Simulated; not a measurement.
C2H6BFS: results and run times by method

C2H6BFS has 11 atoms, and is taken here as neutral and with spin multiplicity 1. A run at the CCSD(T)/def2-TZVPP level (250 basis functions) finished in 2.6 min, on 4 threads of an Arm Neoverse V1. Every run below took under five minutes.

Neighbour distances include: C–S 1.85 Å, B–S 2.15 Å, C–F 1.36 Å, C–C 1.50 Å. Single points, computed with an electronic-structure code. Each run used 4 threads of an Arm Neoverse V1.

Method     Basis                       Energy (hartree)  Correlation energy (hartree)  HOMO–LUMO gap (eV)  Dipole (D)  Wall time  Notes
PBE-D4     def2-TZVPP (250 functions)  −602.36720        –                             5.65                1.17        2.6 s      also forces
r²SCAN-D4  def2-TZVPP (250 functions)  −602.64381        –                             6.19                1.08        5.5 s      also forces
PBE0-D4    def2-TZVPP (250 functions)  −602.41719        –                             7.93                –           2.9 s
ωB97M-V    def2-TZVPP (250 functions)  −602.67038        –                             12.12               1.04        12 s       also forces
ωB97X-V    def2-TZVPP (250 functions)  −602.65573        –                             12.48               –           8.0 s
B2PLYP     def2-TZVPP (250 functions)  −602.48971        –                             –                   –           6.0 s      9 frozen orbitals
MP2        def2-QZVPP (478 functions)  −601.91358        −0.95637                      –                   –           24 s       9 frozen orbitals
CCSD(T)    def2-TZVPP (250 functions)  −601.90808        −0.97114                      –                   –           2.6 min    9 frozen orbitals

At the same numerical settings on the same kind of machine, r²SCAN-D4/def2-TZVPP took about 2.1 times as long as PBE-D4/def2-TZVPP, and ωB97M-V/def2-TZVPP about 4.4 times. No ratio to PBE-D4/def2-TZVPP is drawn for the other higher levels, since the runs differ in settings.

The CCSD(T)/def2-TZVPP run was launched with:
    dft run in.yaml --threads 4 --pin off --events-out ev --progress --plain --max-ram 10444MiB

Times are wall-clock times, each measured once on a host shared with other jobs, which makes it rough. The times of the program are those of a development build of December 2026. Unless noted, its times include a search for a lower state from other starts. Results belong to these settings; their convergence is not shown here.
